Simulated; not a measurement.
# How long does CCSD(T) take for C2Cl2FSi?

C2Cl2FSi (SMILES [C]#C[Si](F)(Cl)Cl) has 6 atoms, and is taken here as neutral and with spin multiplicity 2. A run at the CCSD(T)/def2-TZVPP level (219 basis functions) took 6.6 min, on 4 threads of an Arm Neoverse V2.

Neighbour distances: Si–Cl 2.02 Å, Si–F 1.58 Å, Si–C 1.80 Å, C–C 1.21 Å. Single points, computed with an electronic-structure code. Settings: unrestricted. Each run used 4 threads of an Arm Neoverse V2.

| Method | Basis | Energy (hartree) | Correlation energy (hartree) | Dipole (D) | Wall time | Notes |
| --- | --- | --- | --- | --- | --- | --- |
| LDA | def2-TZVPP (219 functions) | −1380.59991 | – | – | 4.5 s |  |
| revPBE-D4 | def2-TZVPP (219 functions) | −1385.79465 | – | – | 8.0 s |  |
| B97M-V | def2-TZVPP (219 functions) | −1385.72019 | – | – | 22 s |  |
| r²SCAN-D4 | def2-TZVPP (219 functions) | −1385.89986 | – | 0.97 | 13 s | also forces |
| BHLYP-D4 | def2-TZVPP (219 functions) | −1385.99568 | – | – | 16 s |  |
| HSE06-D4 | def2-TZVPP (219 functions) | −1385.42473 | – | – | 12 s |  |
| PBE0-D4 | def2-TZVPP (219 functions) | −1385.45477 | – | – | 13 s |  |
| PBE-QIDH | def2-TZVPP (219 functions) | −1385.17221 | – | – | 7.5 s | 18 frozen orbitals |
| MP2 | def2-QZVPP (381 functions) | −1384.35240 | −1.04644 | – | 1.9 min | 18 frozen orbitals |
| RPA@PBE | def2-TZVPP (219 functions) | −1384.75313 | −1.57319 | – | 16 s | 18 frozen orbitals |
| CCSD(T) | def2-TZVPP (219 functions) | −1384.32855 | −1.06487 | – | 6.6 min | 18 frozen orbitals |

No ratio to LDA/def2-TZVPP is drawn for the higher levels, because of different settings or searches for a lower state. ⟨S²⟩ of the unrestricted determinant reaches 1.19, against 0.75 for a pure spin state.

The CCSD(T)/def2-TZVPP run was launched with `dft run in.yaml --threads 4 --pin off --events-out ev --progress --plain --max-ram 10444MiB`.

Each time is the wall time of a single run on a host shared with other jobs, which makes it rough. The program was a development build of December 2026, and later builds may differ in speed. Unless noted, its times include a search for a lower state from other starts. Results belong to these settings; their convergence is not shown here.
